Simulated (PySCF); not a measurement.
# Timings for C8H10O2: KT2 and PBE0

C8H10O2 (SMILES CC(C)c1ccoc1C=O) has 20 atoms, and is taken here as neutral and with spin multiplicity 1. A run at the PBE0/def2-SVP level (190 basis functions) took 29 s in PySCF, on 1 thread of an Arm Neoverse N1. Every run below took under five minutes.

Neighbour distances: C–O 1.21 to 1.36 Å, C–C 1.37 to 1.53 Å, C–H 1.07 to 1.11 Å. Single point, run with PySCF 2.14.0 (with in-house routines). Settings: def2-SVP (190 functions); density fitting. PBE0 took 29 s on 1 thread of an Arm Neoverse N1. Result: energy −460.43290 hartree, HOMO–LUMO gap 5.46 eV, dipole 3.34 D.

The geometry is the same as above. NMR calculation, run with PySCF 2.14.0 (with in-house routines). Settings: 6-31G* (160 functions); density fitting. KT2 took 69 s on 1 thread of an Arm Neoverse N1. Result: mean C shielding 104.2 ppm, mean H shielding 28.79 ppm, HOMO–LUMO gap 3.47 eV.

Each time is the wall time of a single run on a shared host, where other jobs can slow it. Results belong to these settings; their convergence is not shown here.
